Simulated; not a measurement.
# Be5Pt at 2 levels of theory: results, times and hardware

The system is a crystal of composition Be5Pt. A relaxation of cell and atoms at the r²SCAN+rVV10 level (6 atoms, 12×12×2 k mesh) finished in 27 s, on 2 threads of an AMD EPYC 7R13 (Zen 3).

Starting cell: 6 atoms, space group P-6m2, edges of 2.560, 2.560 and 10.811 Å, angles of 90°, 90° and 120°, 10.23 Å³ per atom. Relaxation of cell and atoms, computed with an electronic-structure code. Settings: plane waves to 500 eV with PAW; a 12×12×2 k mesh; no spin polarisation. r²SCAN+rVV10 took 27 s on 2 threads of an AMD EPYC 7R13 (Zen 3). Result: relaxed volume 10.35 Å³/atom, no gap.

Starting cell: 6 atoms, space group P-6m2, edges of 2.304, 2.304 and 11.529 Å, angles of 90°, 90° and 120°, 8.83 Å³ per atom. Relaxation of cell and atoms, computed with an electronic-structure code. Settings: plane waves to 420 eV with PAW; a 9×9×2 k mesh; no spin polarisation. PBEsol took 7.7 s on 2 threads of an AMD EPYC 7R13 (Zen 3). Result: relaxed volume 10.23 Å³/atom, no gap.

The r²SCAN+rVV10 run was launched with `dft run input.yaml --threads 2 --pin off --max-ram 29491MiB --backend cpu --events-out ev --progress --plain --runs-dir out`.

Times are wall-clock times, each measured once on a host shared with other jobs, which makes it rough. The program was a development build of December 2026, and later builds may differ in speed. Results belong to these settings; their convergence is not shown here.
